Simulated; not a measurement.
# How long does r²SCAN take for C2H3GeNa?

C2H3GeNa has 7 atoms, and is taken here as neutral and with spin multiplicity 1. A run at the r²SCAN-D4/def2-SVP level (90 basis functions) needed 2.5 s, on 2 threads of an Arm Neoverse V1. Every run below took under ten seconds.

Neighbour distances include: Na–Ge 2.78 Å, Ge–C 1.93 Å, Na–C 3.00 Å, C–C 1.34 Å. Single points, computed with an electronic-structure code. Hardware for each run: 2 threads of an Arm Neoverse V1.
- r²SCAN-D4 (def2-SVP, 90 functions; no search from other starts): 2.5 s; energy −2316.77262 hartree
- HF (STO-3G, 40 functions): 0.22 s; energy −2288.00576 hartree

No cost ratio is given, since the runs differ in settings.

The r²SCAN-D4/def2-SVP run was launched with `dft run input.yaml --threads 2 --pin off --max-ram 4350MiB --events-out events.jsonl --progress --plain --runs-dir runs`.

Times are wall-clock times, each measured once on a host shared with other jobs, which makes it rough. The times of the program are those of a development build of December 2026. Unless noted, its times include a search for a lower state from other starts. The results hold for the settings shown, and need not be converged.
